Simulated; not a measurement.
# C2H6BNO2: results and run times by method

C2H6BNO2 (SMILES C=NB(O)OC) has 12 atoms, and is taken here as neutral and with spin multiplicity 1. A run at the CCSD(T)/def2-SVP level (114 basis functions) finished in 22 s, on 2 threads of an Intel Xeon at 2.7 GHz. Every run below took under a minute.

Neighbour distances include: C–O 1.40 Å, C–N 1.26 Å, B–O 1.36 Å, B–N 1.44 Å. Single points, run with an electronic-structure code. Each run used 2 threads of an Intel Xeon at 2.7 GHz.

| Method | Basis | Energy (hartree) | Correlation energy (hartree) | Wall time | Notes |
| --- | --- | --- | --- | --- | --- |
| MP2 | def2-TZVPP (270 functions) | −309.41942 | −1.09732 | 12 s | 6 frozen orbitals |
| CCSD(T) | def2-SVP (114 functions) | −308.91172 | −0.95143 | 22 s | 6 frozen orbitals |

No ratio is drawn from the two times, since the runs differ in settings.

Another geometry was used too. Neighbour distances include: C–O 1.41 Å, C–N 1.24 Å, B–O 1.36 to 1.37 Å, B–N 1.41 Å. Single point, computed with an electronic-structure code. Settings: def2-SVP (114 functions); no search from other starts. r²SCAN-D4 took 2.4 s on 2 threads of an Intel Xeon at 2.7 GHz. Result: energy −309.56214 hartree.

The CCSD(T)/def2-SVP run was launched with `dft run input.yaml --threads 2 --pin off --max-ram 4350MiB --events-out events.jsonl --progress --plain --runs-dir runs`.

Each time is the wall time of a single run on a host shared with other jobs, which makes it rough. The times of the program are those of a development build of December 2026. Unless noted, its times include a search for a lower state from other starts. The results hold for the settings shown, and need not be converged.
